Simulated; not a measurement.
What BLYP and CCSD(T) cost for C6H15InO3

C6H15InO3 (SMILES CC[O][In]([O]CC)[O]CC) has 25 atoms, and is taken here as neutral and with spin multiplicity 1. A run at the CCSD(T)/def2-TZVPP level (539 basis functions) needed 2.4 min, on one NVIDIA H100 GPU and 4 threads of an AMD EPYC 7R13 (Zen 3). Every run below took under five minutes.

Neighbour distances: In–O 1.97 to 1.98 Å, C–O 1.41 Å, C–C 1.51 Å, C–H 1.09 to 1.10 Å. Single points, computed with an electronic-structure code. Settings: core potential. Each one ran with one NVIDIA H100 GPU and 4 threads of an AMD EPYC 7R13 (Zen 3).

Method        Basis                        Energy (hartree)  Correlation energy (hartree)  HOMO–LUMO gap (eV)  Dipole (D)  Wall time  Notes
BLYP-D4       def2-TZVPP (539 functions)   −653.50677        –                             3.45                –           3.5 s
revPBE-D4     def2-TZVPP (539 functions)   −653.63961        –                             3.56                –           3.2 s
B97M-V        def2-TZVPP (539 functions)   −653.62478        –                             3.96                –           4.9 s
r²SCAN-D4     def2-TZVPP (539 functions)   −653.50168        –                             3.98                0.38        6.0 s      also forces
CAM-B3LYP-D4  def2-TZVPP (539 functions)   −653.47007        –                             8.36                –           3.8 s
HSE06-D4      def2-TZVPP (539 functions)   −653.13397        –                             5.16                –           4.0 s
PBE0-D4       def2-TZVPP (539 functions)   −653.16129        –                             5.93                –           3.1 s
PBE-QIDH      def2-TZVPP (539 functions)   −652.88191        –                             –                   –           5.5 s      13 frozen orbitals
MP2           def2-QZVPP (1045 functions)  −652.32928        −2.36713                      –                   –           8.0 s      13 frozen orbitals
RPA@PBE       def2-TZVPP (539 functions)   −653.06572        −3.26353                      –                   –           6.0 s      13 frozen orbitals
CCSD(T)       def2-TZVPP (539 functions)   −652.13295        −2.19501                      –                   –           2.4 min    13 frozen orbitals

No ratio to BLYP-D4/def2-TZVPP is drawn for the higher levels, because of different settings or a GPU on a shared host. A busy host probably lengthened these runs.

The CCSD(T)/def2-TZVPP run was launched with:
    dft run in.yaml --threads 4 --pin off --events-out ev --progress --plain --max-ram 46080MiB --backend cuda --devices 0, --max-vram 37GiB

Each time is the wall time of a single run on a shared host, where other jobs can slow it. Other jobs may have used the GPU too. The program was a development build of December 2026, and later builds may differ in speed. Unless noted, its times include a search for a lower state from other starts. The results hold for the settings shown, and need not be converged.
